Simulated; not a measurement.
# CH5O2Si at 2 levels of theory: results, times and hardware

CH5O2Si (SMILES C[Si-]=O.O) has 9 atoms, and is taken here with a charge of −1 and with spin multiplicity 1. A run at the r²SCAN-D4/def2-SVPD level (130 basis functions) finished in 4.5 s, on 2 threads of an AMD EPYC (Zen 3). Every run below took under ten seconds.

Neighbour distances: Si–O 1.56 Å, Si–C 1.96 Å, O–H 0.96 to 1.04 Å, C–H 1.10 Å. No bond of normal length joins CH3OSi and H2O, which come within 1.51 Å. Single points, computed with an electronic-structure code. Hardware for each run: 2 threads of an AMD EPYC (Zen 3).
- r²SCAN-D4 (def2-SVPD, 130 functions; no search from other starts): 4.5 s; energy −480.76294 hartree
- HF (STO-3G, 29 functions): 0.59 s; energy −473.36266 hartree

No ratio is drawn from the two times, since the runs differ in settings.

The r²SCAN-D4/def2-SVPD run was launched with `dft run input.yaml --threads 2 --pin off --max-ram 4350MiB --events-out events.jsonl --progress --plain --runs-dir runs`.

Times are wall-clock times, each measured once on a shared host, where other jobs can slow it. The times of the program are those of a development build of December 2026. Unless noted, its times include a search for a lower state from other starts. The results hold for the settings shown, and need not be converged.
